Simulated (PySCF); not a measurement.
Timings for DyH2: PBE and r²SCAN

DyH2 has 3 atoms, and is taken here with a charge of +2 and with spin multiplicity 1. A run at the r²SCAN level (40 basis functions) took 1.1 s in PySCF, on 2 threads of an Arm Neoverse V2, building on an earlier run. Every run below took under ten seconds.

Neighbour distances: Dy–H 1.81 Å. Single points with forces, run with PySCF 2.14.0. Settings: Dy lcecp-2-SVP with ECP54, H def2-SVP (40 functions); density fitting; 8 f electrons in the core, outside the multiplicity; started from an earlier run. Each run used 2 threads of an Arm Neoverse V2.

Method  Energy (hartree)  HOMO–LUMO gap (eV)  Wall time
PBE     −44.31811         2.77                0.80 s
r²SCAN  −44.32649         3.44                1.1 s

No cost ratio is given, because of a start from an earlier run.

The r²SCAN run was launched with:
    OMP_NUM_THREADS=2 python run.py

Times are wall-clock times, each measured once on a shared host, where other jobs can slow it. Results belong to these settings; their convergence is not shown here.
